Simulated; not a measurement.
# C4H12S5W: results and run times by method

C4H12S5W has 22 atoms, and is taken here as neutral and with spin multiplicity 3, which need not be its ground state. A run at the PBE0-D4/def2-SVP level (238 basis functions) needed 18 s, on 4 threads of an Intel Xeon at 2.6 GHz. Every run below took under a minute.

Neighbour distances: W–S 2.15 to 2.46 Å, C–S 1.82 to 1.83 Å, C–H 1.10 Å. Single points, run with an electronic-structure code. Settings: def2-SVP (238 functions); unrestricted; no search from other starts; core potential. Each one ran with 4 threads of an Intel Xeon at 2.6 GHz.
- PBE-D4 (started from an earlier run): 9.0 s; energy −2216.08221 hartree
- PBE0-D4: 18 s; energy −2216.19654 hartree

No ratio is drawn from the two times, since the runs differ in settings.

The PBE0-D4 run was launched with `dft run in.yaml --threads 4 --pin off --events-out ev --progress --plain --max-ram 6963MiB`.

Times are wall-clock times, each measured once on a shared host, where other jobs can slow it. The program was a development build of December 2026, and later builds may differ in speed. The results hold for the settings shown, and need not be converged.
